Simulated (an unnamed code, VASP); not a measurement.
# MgO: results and run times by method

The system is a periodic cell of composition MgO. A run at the r²SCAN level (48 atoms, 1×1×1 k mesh) needed 59 s in VASP, with 8 MPI ranks on an Intel Xeon Platinum 8488C (Sapphire Rapids).

Cell: 48 atoms, space group P6_3/mmc, edges of 7.343, 7.343 and 11.263 Å, angles of 102.2°, 102.2° and 110.6°, 10.99 Å³ per atom. Single point with forces and fields on a grid, run with the unnamed code. Settings: plane waves to 420 eV with PAW; a 2×2×2 k mesh; no spin polarisation; PBE. Result: gap 3.46 eV.

Another cell: 48 atoms, space group P1, edges of 6.973, 6.973 and 12.534 Å, angles of 90°, 90° and 120°, 10.99 Å³ per atom. Single point with forces and stress, run with VASP 6.6.1. Settings: plane waves to 460 eV with PAW (Mg, O); a 1×1×1 k mesh; no spin polarisation; symmetry off. r²SCAN took 59 s with 8 MPI ranks on an Intel Xeon Platinum 8488C (Sapphire Rapids). Result: gap 3.96 eV, largest force 1.421 eV/Å.

The forces show that the atoms are well away from equilibrium.

The r²SCAN run was launched with `mpirun -np 8 vasp_std > vasp.out`.

Times are wall-clock times, each measured once on a host shared with other jobs, which makes it rough. The unnamed code was a development build of December 2026. Gaps are read on the k mesh, which can miss the band edges. The 1×1×1 mesh is coarse, and a denser one would cost more. The results hold for the settings shown, and need not be converged.
